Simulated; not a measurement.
# LiIn32P32 at 2 levels of theory: results, times and hardware

The system is a supercell of composition LiIn32P32 with a charge of +1 per cell. A run at the HSE06 level (65 atoms, 1×1×1 shifted k mesh) finished in 27 s, on one NVIDIA GB200 GPU and 8 threads of an Arm Neoverse V2. Every run below took under a minute.

Cell: 65 atoms, edges of 11.756 Å, angles of 90°, 25.00 Å³ per atom. Single point with forces, populations and analysis of states, run with an electronic-structure code. Settings: plane waves to 420 eV with PAW; a 1×1×1 shifted k mesh; no spin polarisation; symmetry off. HSE06 took 27 s on one NVIDIA GB200 GPU and 8 threads of an Arm Neoverse V2. Result: gap 2.52 eV, largest force 0.043 eV/Å.

Starting cell: 65 atoms, edges of 11.756 Å, angles of 90°, 25.00 Å³ per atom. Its atoms' positions may differ from those above. Relaxation of the atoms, computed with an electronic-structure code. Further output: populations. Settings: plane waves to 420 eV with PAW; a 1×1×1 shifted k mesh; no spin polarisation; symmetry off. PBEsol took 3.9 s on one NVIDIA GB200 GPU and 8 threads of an Arm Neoverse V2. Result: gap 1.62 eV.

The HSE06 run was launched with `dft run in.yaml --threads 8 --pin off --max-ram 118750MiB --runs-dir r --events-out ev --progress --plain --backend cuda --devices 0, --max-vram 170GiB`.

Times are wall-clock times, each measured once on a shared host, where other jobs can slow it. Other jobs may have used the GPU too. The program was a development build of December 2026, and later builds may differ in speed. Gaps lie between the cell's highest filled and lowest empty level on the k mesh. Results belong to these settings; their convergence is not shown here.
